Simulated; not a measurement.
# The cost of calculations on C3H10OSi

C3H10OSi (SMILES OCCC[SiH3]) has 15 atoms, and is taken here as neutral and with spin multiplicity 1. A run at the CCSD(T)/def2-TZVPP level (306 basis functions) took 15 min, on 4 threads of an Arm Neoverse V2.

Neighbour distances include: Si–C 1.88 Å, C–O 1.41 Å, C–C 1.51 to 1.53 Å, Si–H 1.49 Å. Single points, run with an electronic-structure code. Each one ran with 4 threads of an Arm Neoverse V2.

| Method | Basis | Energy (hartree) | Correlation energy (hartree) | HOMO–LUMO gap (eV) | Dipole (D) | Wall time | Notes |
| --- | --- | --- | --- | --- | --- | --- | --- |
| PBE-D4 | def2-TZVPP (306 functions) | −484.73164 | – | 6.16 | 1.33 | 3.3 s | also forces |
| r²SCAN-D4 | def2-TZVPP (306 functions) | −484.99000 | – | 7.10 | 1.34 | 6.5 s | also forces |
| B3LYP-D4 | def2-TZVPP (306 functions) | −485.17876 | – | 8.11 | 1.35 | 6.5 s | also forces |
| PBE0-D4 | def2-TZVPP (306 functions) | −484.78578 | – | 8.65 | – | 3.9 s |  |
| ωB97X-V | def2-TZVPP (306 functions) | −485.02799 | – | 13.06 | – | 10 s |  |
| B2PLYP | def2-TZVPP (306 functions) | −484.84012 | – | – | – | 7.5 s | 9 frozen orbitals |
| MP2 | def2-QZVPP (598 functions) | −484.27882 | −0.96071 | – | – | 39 s | 9 frozen orbitals |
| CCSD(T) | def2-TZVPP (306 functions) | −484.29117 | −0.99137 | – | – | 15 min | 9 frozen orbitals |

At the same numerical settings on the same kind of machine, r²SCAN-D4/def2-TZVPP took about 2.0 times as long as PBE-D4/def2-TZVPP, and B3LYP-D4/def2-TZVPP about 2.0 times. No ratio to PBE-D4/def2-TZVPP is drawn for the other higher levels, since the runs differ in settings.

The CCSD(T)/def2-TZVPP run was launched with `dft run in.yaml --threads 4 --pin off --events-out ev --progress --plain --max-ram 10444MiB`.

Times are wall-clock times, each measured once on a host shared with other jobs, which makes it rough. The program was a development build of December 2026, and later builds may differ in speed. Unless noted, its times include a search for a lower state from other starts. The results hold for the settings shown, and need not be converged.
